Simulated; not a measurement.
# Timings for SiHF: PBE, CCSD(T) and more

SiHF has 3 atoms, and is taken here with a charge of +1 and with spin multiplicity 4, which need not be its ground state. A run at the CCSD(T)/def2-QZVPP level (157 basis functions) needed 1.7 min, on 4 threads of an Arm Neoverse V1. Every run below took under five minutes.

Neighbour distances: Si–F 1.61 Å, Si–H 1.49 Å. Single points, run with an electronic-structure code. Settings: unrestricted.

| Method | Basis | Energy (hartree) | Correlation energy (hartree) | Wall time | Hardware | Notes |
| --- | --- | --- | --- | --- | --- | --- |
| PBE | cc-pVDZ (37 functions) | −389.10448 | – | 1.8 s | 1 thread, Arm Neoverse V2 |  |
| B97M-V | cc-pVDZ (37 functions) | −389.22288 | – | 11 s | 1 thread, Arm Neoverse V2 |  |
| r²SCAN | cc-pVDZ (37 functions) | −389.28249 | – | 5.5 s | 1 thread, Arm Neoverse V2 | also forces |
| HF | cc-pVDZ (37 functions) | −388.41636 | – | 0.45 s | 1 thread, Arm Neoverse V2 |  |
| B3LYP | cc-pVDZ (37 functions) | −389.35569 | – | 0.99 s | 1 thread, Arm Neoverse V2 |  |
| BHLYP | cc-pVDZ (37 functions) | −389.29735 | – | 1.4 s | 1 thread, Arm Neoverse V2 |  |
| ωB97M-V | cc-pVDZ (37 functions) | −389.28002 | – | 5.5 s | 1 thread, Arm Neoverse V2 | also forces |
| B2PLYP | cc-pVDZ (37 functions) | −389.14188 | – | 2.3 s | 1 thread, Arm Neoverse V2 | 6 frozen orbitals |
| RPA@PBE | cc-pVDZ (37 functions) | −388.78954 | −0.41092 | 2.5 s | 1 thread, Arm Neoverse V2 | 6 frozen orbitals |
| CCSD(T) | cc-pVDZ (37 functions) | −388.66249 | −0.24613 | 4.0 s | 1 thread, Arm Neoverse V2 | 6 frozen orbitals; also forces |
| CCSD(T) | def2-QZVPP (157 functions) | −388.84231 | −0.34454 | 1.7 min | 4 threads, Arm Neoverse V1 | 6 frozen orbitals |
| CCSDT | cc-pVDZ (37 functions) | −389.28704 | −0.24766 | 10 s | 1 thread, Arm Neoverse V2 | 6 frozen orbitals; scalar-relativistic |
| CCSDT(Q) | cc-pVDZ (37 functions) | −388.66449 | −0.24813 | 17 s | 1 thread, Arm Neoverse V2 | 6 frozen orbitals |

No ratio to PBE/cc-pVDZ is drawn for the higher levels, because of different hardware or settings or searches for a lower state. CCSDT(Q)/cc-pVDZ lies 2.00 millihartree below CCSD(T)/cc-pVDZ. The T1 diagnostic reaches 0.055, so coupled cluster is less dependable here than usual.

The CCSD(T)/def2-QZVPP run was launched with `dft run in.yaml --threads 4 --pin off --events-out ev --progress --plain --max-ram 9574MiB`.

Times are wall-clock times, each measured once on a host shared with other jobs, which makes it rough. The program was a development build of December 2026, and later builds may differ in speed. Unless noted, its times include a search for a lower state from other starts. Results belong to these settings; their convergence is not shown here.
